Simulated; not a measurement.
# What PBE and r²SCAN cost for CaAlBrCl3

The system is a crystal of composition CaAlBrCl3. A run at the r²SCAN level (6 atoms, 6×6×6 k mesh) finished in 28 s, on 1 thread of an Arm Neoverse V1. Every run below took under a minute.

Starting cell: 6 atoms, space group P4/mmm, edges of 5.579, 5.579 and 5.385 Å, angles of 90°, 27.94 Å³ per atom. Relaxation of cell and atoms, run with an electronic-structure code. Settings: plane waves to 420 eV with PAW; a 3×3×3 k mesh; no spin polarisation. PBE took 44 s on 1 thread of an Arm Neoverse V1. Result: relaxed volume 40.88 Å³/atom, no gap.

Another cell: 6 atoms, space group P4/mmm, edges of 5.619, 5.619 and 5.162 Å, angles of 90°, 27.16 Å³ per atom. Single point with forces and stress, run with an electronic-structure code. Settings: plane waves to 500 eV with PAW; a 6×6×6 k mesh; no spin polarisation. r²SCAN took 28 s on 1 thread of an Arm Neoverse V1. Result: no gap, pressure −0.9 GPa.

The r²SCAN run was launched with `dft run input.yaml --threads 1 --pin off --max-ram 2560MiB --backend cpu --events-out ev --progress --plain --runs-dir out`.

Each time is the wall time of a single run on a host shared with other jobs, which makes it rough. The times of the program are those of a development build of December 2026. The results hold for the settings shown, and need not be converged.
